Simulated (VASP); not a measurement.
# What PBE and r²SCAN cost for EuClF

The system is a slab of composition EuClF. A run at the r²SCAN level (3 atoms, 6×6×1 k mesh) took 69 min in VASP, with 1 MPI rank on an Intel Xeon (Emerald Rapids).

Cell: 3 atoms, edges of 4.065, 4.065 and 32.000 Å, angles of 90°, 90° and 120°. Single points with forces, stress and populations, run with VASP 6.6.1. Settings: a 6×6×1 k mesh; spin-polarised.
- PBE-D3(BJ)+U (plane waves to 520 eV with PAW (Cl, Eu, F); U = 6 eV on Eu; also fields on a grid): 10 min with 1 MPI rank on an Intel Xeon; gap 2.30 eV, largest force 0.023 eV/Å, net moment 7.00 μB
- r²SCAN (plane waves to 800 eV with PAW (Cl, Eu, F)): 69 min with 1 MPI rank on an Intel Xeon (Emerald Rapids); gap 0.61 eV, largest force 0.175 eV/Å, net moment 7.00 μB

No cost ratio is given, since the runs differ in hardware and settings. The time of r²SCAN includes a first step with PBE, which took 20 min.

Each step of the r²SCAN run was launched with `mpirun -np 1 vasp_std > vasp.out`.

Each time is the wall time of a single run on a shared host, where other jobs can slow it. Gaps lie between the cell's highest filled and lowest empty level on the k mesh. The results hold for the settings shown, and need not be converged.
